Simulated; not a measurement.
# How long does r²SCAN take for ScAu4?

The system is a crystal of composition ScAu4. A relaxation of cell and atoms at the r²SCAN level (5 atoms, 12×12×12 k mesh) finished in 9.2 min, on 1 thread of an Arm Neoverse V1. Every run below took under ten minutes.

Starting cell: 5 atoms, space group I4/m, edges of 5.097 Å, angles of 99.2°, 99.2° and 133°, 17.76 Å³ per atom. Relaxations of cell and atoms, run with an electronic-structure code. Settings: a 12×12×12 k mesh; no spin polarisation.
- PBE (plane waves to 420 eV with PAW; also fields on a grid): 4.0 min on 1 thread of an Intel Xeon Platinum 8488C (Sapphire Rapids); relaxed volume 18.13 Å³/atom, no gap
- r²SCAN (plane waves to 500 eV with PAW): 9.2 min on 1 thread of an Arm Neoverse V1; relaxed volume 17.71 Å³/atom, no gap

No cost ratio is given, since the runs differ in hardware and settings.

The r²SCAN run was launched with `dft run input.yaml --threads 1 --pin off --max-ram 2560MiB --backend cpu --events-out ev --progress --plain --runs-dir out`.

Times are wall-clock times, each measured once on a shared host, where other jobs can slow it. The program was a development build of December 2026, and later builds may differ in speed. Results belong to these settings; their convergence is not shown here.
